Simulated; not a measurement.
# What PBE and CCSD(T) cost for In3As3H12

In3As3H12 has 18 atoms, and is taken here as neutral and with spin multiplicity 1. A run at the CCSD(T)/def2-SVP level (234 basis functions) finished in 13 s, on one NVIDIA H100 GPU and 2 threads of an AMD EPYC 7R13 (Zen 3), building on an earlier run. Every run below took under a minute.

Neighbour distances: In–As 2.72 Å, In–H 1.72 Å, As–H 1.51 Å. Single points, run with an electronic-structure code. Settings: no search from other starts.

| Method | Basis | Energy (hartree) | Correlation energy (hartree) | HOMO–LUMO gap (eV) | Wall time | Hardware | Notes |
| --- | --- | --- | --- | --- | --- | --- | --- |
| PBE-D4 | def2-SVP (234 functions) | −7283.39993 | – | 4.64 | 8.0 s | 2 threads, AMD EPYC 7R13 (Zen 3) | core potential; started from an earlier run |
| r²SCAN-D4 | def2-TZVP (366 functions) | −7285.46785 | – | 5.06 | 9.5 s | 1 × NVIDIA H100 + 2 threads, AMD EPYC 7R13 (Zen 3) | core potential; started from an earlier run |
| HF | STO-3G (147 functions) | −23683.71426 | – | 15.24 | 7.0 s | 2 threads, AMD EPYC 7R13 (Zen 3) |  |
| BHLYP-D4 | def2-TZVP (366 functions) | −7285.01378 | – | 7.89 | 6.5 s | 1 × NVIDIA H100 + 2 threads, AMD EPYC 7R13 (Zen 3) | core potential; started from an earlier run |
| CAM-B3LYP-D4 | def2-TZVP (366 functions) | −7285.58816 | – | 8.27 | 11 s | 1 × NVIDIA H100 + 2 threads, AMD EPYC 7R13 (Zen 3) | core potential; started from an earlier run |
| PBE0-D4 | def2-TZVP (366 functions) | −7284.47358 | – | 6.31 | 10 s | 1 × NVIDIA H100 + 2 threads, AMD EPYC 7R13 (Zen 3) | core potential; started from an earlier run |
| MP2 | def2-TZVP (366 functions) | −7278.94635 | −1.70504 | – | 3.8 s | 1 × NVIDIA H100 + 2 threads, AMD EPYC 7R13 (Zen 3) | 39 frozen orbitals; core potential; started from an earlier run |
| RPA@PBE | def2-TZVP (366 functions) | −7279.70452 | −2.60543 | – | 5.5 s | 1 × NVIDIA H100 + 2 threads, AMD EPYC 7R13 (Zen 3) | 39 frozen orbitals; core potential; started from an earlier run |
| CCSD(T) | def2-SVP (234 functions) | −7277.52264 | −1.14157 | – | 13 s | 1 × NVIDIA H100 + 2 threads, AMD EPYC 7R13 (Zen 3) | 39 frozen orbitals; core potential; started from an earlier run |

No ratio to PBE-D4/def2-SVP is drawn for the higher levels, since the runs differ in hardware or settings. A busy host probably lengthened the runs of r²SCAN-D4/def2-TZVP and PBE0-D4/def2-TZVP.

The CCSD(T)/def2-SVP run was launched with `dft run in.yaml --threads 2 --pin off --events-out ev --progress --plain --max-ram 32768MiB --backend cuda --devices 0, --max-vram 18GiB`.

Each time is the wall time of a single run on a shared host, where other jobs can slow it. Other jobs may have used the GPU too. The times of the program are those of a development build of December 2026. Results belong to these settings; their convergence is not shown here.
